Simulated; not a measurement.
# C5H7F2NO: results and run times by method

C5H7F2NO (SMILES CC1(F)CNC(=O)C1F) has 16 atoms, and is taken here as neutral and with spin multiplicity 1. A run at the CCSD(T)/def2-SVP level (161 basis functions) took 86 s, on 4 threads of an Arm Neoverse V1. Every run below took under five minutes.

Neighbour distances include: C–F 1.37 to 1.40 Å, C–O 1.22 Å, C–N 1.38 to 1.45 Å, C–C 1.51 to 1.55 Å. Single points, computed with an electronic-structure code. Each one ran with 4 threads of an Arm Neoverse V1.

| Method | Basis | Energy (hartree) | Correlation energy (hartree) | Wall time | Notes |
| --- | --- | --- | --- | --- | --- |
| MP2 | def2-TZVPP (377 functions) | −523.57067 | −1.74687 | 14 s | 9 frozen orbitals |
| CCSD(T) | def2-SVP (161 functions) | −522.68896 | −1.48172 | 86 s | 9 frozen orbitals |

No cost ratio is given, since the runs differ in settings.

Another geometry was used too. Neighbour distances include: C–F 1.36 to 1.38 Å, C–O 1.20 Å, C–N 1.35 to 1.44 Å, C–C 1.52 to 1.54 Å. Single point, run with an electronic-structure code. Settings: def2-SVP (161 functions); no search from other starts. r²SCAN-D4 took 2.5 s on 4 threads of an Arm Neoverse V1. Result: energy −523.76015 hartree.

The CCSD(T)/def2-SVP run was launched with `dft run input.yaml --threads 4 --pin off --max-ram 7830MiB --events-out events.jsonl --progress --plain --runs-dir runs`.

Each time is the wall time of a single run on a shared host, where other jobs can slow it. The program was a development build of December 2026, and later builds may differ in speed. Unless noted, its times include a search for a lower state from other starts. Results belong to these settings; their convergence is not shown here.
